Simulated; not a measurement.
Timings for HgF2: PBE, CCSD(T) and more

HgF2 has 3 atoms, and is taken here with a charge of +1 and with spin multiplicity 4, which need not be its ground state. A run at the CCSD(T)/def2-TZVPP level (121 basis functions) took 47 s, on 4 threads of an Arm Neoverse V2, building on an earlier run.

No bond of normal length joins Hg, F and F, which come within 2.70 Å. Single points, run with an electronic-structure code. Settings: unrestricted; no search from other starts; core potential; started from an earlier run. Each run used 4 threads of an Arm Neoverse V2.

Method      Basis                       Energy (hartree)  Correlation energy (hartree)  Wall time  Notes
PBE-D4      def2-TZVP (105 functions)   −352.53101        –                             4.1 s
r²SCAN-D4   def2-TZVP (105 functions)   −352.67728        –                             5.5 s
B3LYP-D4    def2-TZVP (105 functions)   −352.75102        –                             2.3 s
r²SCANh-D4  def2-TZVP (105 functions)   −352.64878        –                             6.5 s
ωB97X-V     def2-TZVP (105 functions)   −352.59130        –                             9.0 s
B2PLYP      def2-TZVP (105 functions)   −352.39870        –                             13 s       2 frozen orbitals
MP2         def2-TZVP (105 functions)   −351.84949        −0.78581                      1.4 s      2 frozen orbitals
RPA@PBE     def2-TZVP (105 functions)   −352.18793        −1.17821                      7.5 s      2 frozen orbitals
CCSD(T)     def2-TZVPP (121 functions)  −352.06454        −1.00072                      47 s       2 frozen orbitals

No ratio to PBE-D4/def2-TZVP is drawn for the higher levels, because of different settings or a start from an earlier run.

The CCSD(T)/def2-TZVPP run was launched with:
    dft run in.yaml --threads 4 --pin off --events-out ev --progress --plain --max-ram 3916MiB

Times are wall-clock times, each measured once on a host shared with other jobs, which makes it rough. The times of the program are those of a development build of December 2026. Results belong to these settings; their convergence is not shown here.
